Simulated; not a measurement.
C2H7BSi: results and run times by method

C2H7BSi (SMILES BC1C[SiH2]1) has 11 atoms, and is taken here as neutral and with spin multiplicity 1. A run at the CCSD(T)/def2-TZVPP level (233 basis functions) finished in 7.6 min, on 2 threads of an Arm Neoverse V2. Every run below took under ten minutes.

Neighbour distances include: Si–C 1.85 to 1.93 Å, C–C 1.52 Å, B–C 1.50 Å, Si–H 1.47 to 1.48 Å. Single points, computed with an electronic-structure code. Each one ran with 2 threads of an Arm Neoverse V2.

Method      Basis                       Energy (hartree)  Correlation energy (hartree)  HOMO–LUMO gap (eV)  Dipole (D)  Wall time  Notes
LDA         def2-TZVPP (233 functions)  −392.54657        –                             5.00                –           1.8 s
BLYP-D4     def2-TZVPP (233 functions)  −394.71065        –                             5.05                –           3.3 s
B97M-V      def2-TZVPP (233 functions)  −394.70547        –                             5.51                –           16 s
r²SCAN-D4   def2-TZVPP (233 functions)  −394.67026        –                             5.53                2.15        8.0 s      also forces
HSE06-D4    def2-TZVPP (233 functions)  −394.49687        –                             6.21                –           4.6 s
PBE0-D4     def2-TZVPP (233 functions)  −394.51116        –                             6.98                –           4.2 s
r²SCAN0-D4  def2-TZVPP (233 functions)  −394.65998        –                             7.28                –           7.0 s
PBE-QIDH    def2-TZVPP (233 functions)  −394.40263        –                             –                   –           8.5 s      8 frozen orbitals
MP2         def2-QZVPP (451 functions)  −394.04345        −0.61103                      –                   –           32 s       8 frozen orbitals
RPA@PBE     def2-TZVPP (233 functions)  −394.38853        −1.01294                      –                   –           7.0 s      8 frozen orbitals
CCSD(T)     def2-TZVPP (233 functions)  −394.06534        −0.64687                      –                   –           7.6 min    8 frozen orbitals

With matching settings and hardware, PBE-QIDH/def2-TZVPP took about 4.7 times as long as LDA/def2-TZVPP, RPA@PBE/def2-TZVPP about 3.9 times and CCSD(T)/def2-TZVPP about 250 times. No ratio to LDA/def2-TZVPP is drawn for r²SCAN-D4/def2-TZVPP or MP2/def2-QZVPP, since the runs differ in settings.

The CCSD(T)/def2-TZVPP run was launched with:
    dft run in.yaml --threads 2 --pin off --events-out ev --progress --plain --max-ram 4352MiB

Each time is the wall time of a single run on a host shared with other jobs, which makes it rough. The program was a development build of December 2026, and later builds may differ in speed. Unless noted, its times include a search for a lower state from other starts. Results belong to these settings; their convergence is not shown here.
